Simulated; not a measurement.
Timings for Ga31As33: r²SCAN and HSE06

The system is a supercell of composition Ga31As33 with a charge of −1 per cell. A run at the HSE06 level (64 atoms, 1×1×1 shifted k mesh) needed 2.6 min, on one NVIDIA GB300 GPU and 8 threads of an Arm Neoverse V2. Every run below took under five minutes.

Cell: 64 atoms, edges of 11.320 Å, angles of 90°, 22.67 Å³ per atom. Single points with forces, populations and analysis of states, run with an electronic-structure code. Settings: a 1×1×1 shifted k mesh; spin-polarised; symmetry off. Each run used one NVIDIA GB300 GPU and 8 threads of an Arm Neoverse V2.

Method  Basis        Gap (eV)  Largest force (eV/Å)  Net moment (μB)  Wall time
r²SCAN  PAW, 500 eV  0.10      0.108                 0.98             15 s
HSE06   PAW, 420 eV  –         0.101                 –                2.6 min

No cost ratio is given, since the runs differ in settings. At one k point in this cell, the results of HSE06 may be off.

The HSE06 run was launched with:
    dft run in.yaml --threads 8 --pin off --max-ram 118750MiB --runs-dir r --events-out ev --progress --plain --backend cuda --devices 0,

Times are wall-clock times, each measured once on a host shared with other jobs, which makes it rough. Other jobs may have used the GPU too. The times of the program are those of a development build of December 2026. With spin, its times can include a search for a lower state. Gaps lie between the cell's highest filled and lowest empty level on the k mesh. Results belong to these settings; their convergence is not shown here.
